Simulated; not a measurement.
Timings for C6H7NS: HF and r²SCAN

C6H7NS (SMILES c1nscc1C1CC1) has 15 atoms, and is taken here as neutral and with spin multiplicity 1. A run at the r²SCAN-D4/def2-SVP level (151 basis functions) took 2.5 s, on 4 threads of an Arm Neoverse V1.

Neighbour distances include: N–S 1.63 Å, C–S 1.71 Å, C–N 1.30 Å, C–C 1.37 to 1.51 Å. Single points, run with an electronic-structure code. Each one ran with 4 threads of an Arm Neoverse V1.

Method     Basis                     Energy (hartree)  Wall time  Notes
r²SCAN-D4  def2-SVP (151 functions)  −685.21947        2.5 s      no search from other starts
HF         STO-3G (51 functions)     −675.36357        0.24 s

No cost ratio is given, since the runs differ in settings.

The r²SCAN-D4/def2-SVP run was launched with:
    dft run input.yaml --threads 4 --pin off --max-ram 7830MiB --events-out events.jsonl --progress --plain --runs-dir runs

Each time is the wall time of a single run on a host shared with other jobs, which makes it rough. The times of the program are those of a development build of December 2026. Unless noted, its times include a search for a lower state from other starts. The results hold for the settings shown, and need not be converged.
